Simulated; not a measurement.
# What HF and r²SCAN cost for C2H6KSi

C2H6KSi (SMILES C[SiH2][CH][K]) has 10 atoms, and is taken here as neutral and with spin multiplicity 2. A run at the r²SCAN-D4/def2-SVP level (100 basis functions) needed 4.5 s, on 2 threads of an Arm Neoverse V1. Every run below took under ten seconds.

Neighbour distances: K–C 2.68 Å, Si–C 1.82 to 1.90 Å, Si–H 1.48 Å, C–H 1.08 to 1.09 Å. Single points, computed with an electronic-structure code. Settings: unrestricted. Each one ran with 2 threads of an Arm Neoverse V1.
- r²SCAN-D4 (def2-SVP, 100 functions; no search from other starts): 4.5 s; energy −968.82192 hartree
- HF (STO-3G, 38 functions): 0.34 s; energy −956.91437 hartree

No ratio is drawn from the two times, since the runs differ in settings. ⟨S²⟩ of the unrestricted determinant reaches 1.16, against 0.75 for a pure spin state.

The r²SCAN-D4/def2-SVP run was launched with `dft run input.yaml --threads 2 --pin off --max-ram 4350MiB --events-out events.jsonl --progress --plain --runs-dir runs`.

Each time is the wall time of a single run on a host shared with other jobs, which makes it rough. The times of the program are those of a development build of December 2026. Unless noted, its times include a search for a lower state from other starts. Results belong to these settings; their convergence is not shown here.
